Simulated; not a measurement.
# Timings for C2H2NS: PBE, CCSD(T) and more

C2H2NS has 6 atoms, and is taken here with a charge of −1 and with spin multiplicity 1. A run at the CCSD(T)/def2-TZVPPD level (196 basis functions) needed 76 s, on 2 threads of an Arm Neoverse V1. Every run below took under five minutes.

Neighbour distances include: N–S 1.76 Å, C–N 1.30 Å, C–C 1.24 Å, N–H 1.01 Å. Single points, computed with an electronic-structure code. Settings: def2-TZVPPD (196 functions). Hardware for each run: 2 threads of an Arm Neoverse V1.

| Method | Energy (hartree) | Correlation energy (hartree) | HOMO–LUMO gap (eV) | Wall time | Notes |
| --- | --- | --- | --- | --- | --- |
| PBE-D4 | −530.04365 | – | – | 2.6 s |  |
| r²SCAN-D4 | −530.26168 | – | – | 5.5 s |  |
| B3LYP-D4 | −530.39827 | – | – | 4.0 s |  |
| PBE0-D4 | −530.07141 | – | 3.87 | 3.6 s |  |
| ωB97M-V | −530.29904 | – | – | 13 s |  |
| CCSD(T) | −529.61558 | −0.75494 | – | 76 s | 8 frozen orbitals |

On like hardware and at like settings, r²SCAN-D4 took about 2.1 times as long as PBE-D4, ωB97M-V about 4.8 times and CCSD(T) about 29 times.

The CCSD(T) run was launched with `dft run in.yaml --threads 2 --pin off --events-out ev --progress --plain --max-ram 4352MiB`.

Times are wall-clock times, each measured once on a shared host, where other jobs can slow it. The times of the program are those of a development build of December 2026. Unless noted, its times include a search for a lower state from other starts. Results belong to these settings; their convergence is not shown here.
